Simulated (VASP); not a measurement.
# NaS: results and run times by method

The system is a crystal of composition NaS. A run at the HSE06 level (2 atoms, 3×3×3 k mesh) finished in 27 s in VASP, with 1 MPI rank on an Intel Xeon Platinum 8259CL (Cascade Lake). Every run below took under a minute.

Cell: 2 atoms, space group F-43m, edges of 3.912 Å, angles of 60°, 21.16 Å³ per atom. Single points, run with VASP 6.6.1. Settings: no spin polarisation.

| Method | Basis | k mesh | Gap (eV) | Pressure (GPa) | Wall time | Hardware | Notes |
| --- | --- | --- | --- | --- | --- | --- | --- |
| PBE | PAW (Na_pv, S), 520 eV | 6×6×6 | none | 16.6 | 31 s | 1 MPI rank, AMD EPYC 9R45 (Zen 5) | symmetry off |
| HSE06 | PAW (Na_pv, S), 400 eV | 3×3×3 | none | 15.7 | 27 s | 1 MPI rank, Intel Xeon Platinum 8259CL (Cascade Lake) |  |

No ratio is drawn from the two times, since the runs differ in hardware and settings. The time of HSE06 includes a first step with PBE, which took 2.8 s.

Each step of the HSE06 run was launched with `mpirun -np 1 vasp_std > vasp.out`.

Each time is the wall time of a single run on a shared host, where other jobs can slow it. The 3×3×3 mesh is coarse, and a denser one would cost more. The results hold for the settings shown, and need not be converged.
